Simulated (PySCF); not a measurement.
# C3H8FSi: results and run times by method

C3H8FSi (SMILES C[Si+](C)CF) has 13 atoms, and is taken here with a charge of +1 and with spin multiplicity 1. A TDDFT calculation at the PBE0/def2-SVPD level (171 basis functions) needed 25 s in PySCF, on 1 thread of an Arm Neoverse N1. Every run below took under a minute.

Neighbour distances: Si–C 1.87 to 1.92 Å, C–F 1.37 Å, C–H 1.09 to 1.10 Å. TDDFT calculation with polarisability, computed with PySCF 2.14.0 (with in-house routines). Settings: def2-SVPD (171 functions); density fitting. PBE0 (6 singlets and 2 triplets) took 25 s on 1 thread of an Arm Neoverse N1. Result: lowest singlet excitation 4.38 eV, HOMO–LUMO gap 5.92 eV.

Another geometry was used too. Neighbour distances: Si–C 1.82 to 1.87 Å, C–F 1.36 Å, C–H 1.10 to 1.11 Å. TDDFT calculation with polarisability, run with PySCF 2.14.0 (with in-house routines). Settings: def2-SVPD (171 functions); density fitting; continuum solvent, acetone. B3LYP (6 singlets) took 19 s on 1 thread of an Intel Xeon Platinum 8488C (Sapphire Rapids). Result: lowest singlet excitation 4.96 eV, HOMO–LUMO gap 6.18 eV.

Times are wall-clock times, each measured once on a host shared with other jobs, which makes it rough. Results belong to these settings; their convergence is not shown here.
